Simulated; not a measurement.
# CH5B2O: results and run times by method

CH5B2O has 9 atoms, and is taken here with a charge of +1 and with spin multiplicity 1. A run at the CCSD(T)/def2-TZVPP level (194 basis functions) finished in 16 s, on 2 threads of an Intel Xeon 6975P-C (Granite Rapids). Every run below took under a minute.

Neighbour distances include: C–O 1.57 Å, B–O 1.40 to 1.43 Å, B–C 1.52 Å, C–H 1.09 Å. Single points, computed with an electronic-structure code. Settings: def2-TZVPP (194 functions). Hardware for each run: 2 threads of an Intel Xeon 6975P-C (Granite Rapids).
- PBE-D4: 1.0 s; energy −165.55579 hartree
- r²SCAN-D4: 1.8 s; energy −165.68136 hartree
- B3LYP-D4: 1.7 s; energy −165.80449 hartree
- PBE0-D4: 1.7 s; energy −165.57737 hartree, HOMO–LUMO gap 7.62 eV
- ωB97M-V: 3.7 s; energy −165.70974 hartree
- CCSD(T) (4 frozen orbitals): 16 s; energy −165.42550 hartree, correlation energy −0.62515 hartree

At the same numerical settings on the same kind of machine, r²SCAN-D4 took about 1.8 times as long as PBE-D4, ωB97M-V about 3.7 times and CCSD(T) about 16 times.

The CCSD(T) run was launched with `dft run in.yaml --threads 2 --pin off --events-out ev --progress --plain --max-ram 4352MiB`.

Times are wall-clock times, each measured once on a shared host, where other jobs can slow it. The program was a development build of December 2026, and later builds may differ in speed. Unless noted, its times include a search for a lower state from other starts. The results hold for the settings shown, and need not be converged.
